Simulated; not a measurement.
# What PBE and r²SCAN cost for CsLiCr2Te2S3

The system is a crystal of composition CsLiCr2Te2S3. A run at the r²SCAN level (9 atoms, 8×8×4 k mesh) took 7.0 min, on 1 thread of an Intel Xeon Platinum 8488C (Sapphire Rapids). Every run below took under ten minutes.

Starting cell: 9 atoms, space group C2/m, edges of 7.103, 7.103 and 5.690 Å, angles of 93°, 93° and 115.3°, 28.69 Å³ per atom. Relaxation of cell and atoms, computed with an electronic-structure code. Further output: populations. Settings: plane waves to 420 eV with PAW; a 2×2×2 k mesh; spin-polarised. PBE took 94 s on 1 thread of an Intel Xeon Platinum 8488C (Sapphire Rapids). Result: relaxed volume 31.92 Å³/atom, no gap, net moment 5.63 μB.

Another cell: 9 atoms, space group C2/m, edges of 7.587, 7.587 and 7.709 Å, angles of 108.3°, 108.3° and 32.2°, 24.84 Å³ per atom. Single point with forces, stress and populations, run with an electronic-structure code. Settings: plane waves to 500 eV with PAW; an 8×8×4 k mesh; spin-polarised. r²SCAN took 7.0 min on 1 thread of an Intel Xeon Platinum 8488C (Sapphire Rapids). Result: no gap, pressure 0.3 GPa, largest force 0.220 eV/Å, net moment 5.62 μB.

The r²SCAN run was launched with `dft run input.yaml --threads 1 --pin off --max-ram 2816MiB --backend cpu --events-out ev --progress --plain --runs-dir out`.

Times are wall-clock times, each measured once on a shared host, where other jobs can slow it. The program was a development build of December 2026, and later builds may differ in speed. With spin, its times can include a search for a lower state. The 2×2×2 mesh is coarse, and a denser one would cost more. Some runs may not have reached the lowest state. The results hold for the settings shown, and need not be converged.
